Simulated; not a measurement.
The cost of calculations on SnS2

SnS2 has 3 atoms, and is taken here as neutral and with spin multiplicity 3, which need not be its ground state. A geometry optimisation at the PBE0/def2-TZVP level (124 basis functions) took 1.7 min, on 1 thread of an Arm Neoverse N1. Every run below took under five minutes.

Neighbour distances at the start: Sn–S 2.39 Å. Geometry optimisation, computed with an electronic-structure code. Settings: def2-TZVP (124 functions); unrestricted; core potential. PBE0 took 1.7 min on 1 thread of an Arm Neoverse N1. Result: energy −1010.43861 hartree, dipole 2.21 D.

Another geometry was used too. Neighbour distances: Sn–S 2.26 Å. Single point, run with an electronic-structure code. Settings: def2-SVP (62 functions); unrestricted; no search from other starts; core potential. r²SCAN-D4 took 1.6 s on 2 threads of an Arm Neoverse V2. Result: energy −1010.41324 hartree.

The PBE0/def2-TZVP run was launched with:
    dft run in.yaml --threads 1 --pin off --events-out ev --progress --plain --max-ram 2176MiB

Each time is the wall time of a single run on a shared host, where other jobs can slow it. The times of the program are those of a development build of December 2026. Unless noted, its times include a search for a lower state from other starts. Results belong to these settings; their convergence is not shown here.
